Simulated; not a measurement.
# The cost of calculations on BSiH3BrCl

BSiH3BrCl has 7 atoms, and is taken here with a charge of +1 and with spin multiplicity 2. A run at the PBE-QIDH/cc-pVDZ level (92 basis functions) needed 8.5 s, on 2 threads of an Intel Xeon Platinum 8581C (Emerald Rapids). Every run below took under a minute.

Neighbour distances include: B–Br 1.90 Å, Si–Cl 2.06 Å, B–Si 2.01 Å, Si–H 1.49 Å. Single point with forces, computed with an electronic-structure code. Settings: cc-pVDZ (92 functions); unrestricted. PBE-QIDH (20 frozen orbitals) took 8.5 s on 2 threads of an Intel Xeon Platinum 8581C (Emerald Rapids). Result: energy −3348.97822 hartree.

Another geometry was used too. Neighbour distances include: B–Br 2.06 Å, Si–Cl 2.06 Å, B–Si 2.07 Å, Si–H 1.25 to 1.46 Å. The geometry need not be a minimum. Single point, computed with an electronic-structure code. Settings: 6-31G (68 functions); restricted open-shell. r²SCAN0-D4 took 12 s on 2 threads of an Intel Xeon Platinum 8581C (Emerald Rapids). Result: energy −3349.55807 hartree.

The PBE-QIDH/cc-pVDZ run was launched with `dft run in.yaml --threads 2 --pin off --events-out ev --progress --plain --max-ram 4352MiB`.

Each time is the wall time of a single run on a host shared with other jobs, which makes it rough. The times of the program are those of a development build of December 2026. Unless noted, its times include a search for a lower state from other starts. Results belong to these settings; their convergence is not shown here.
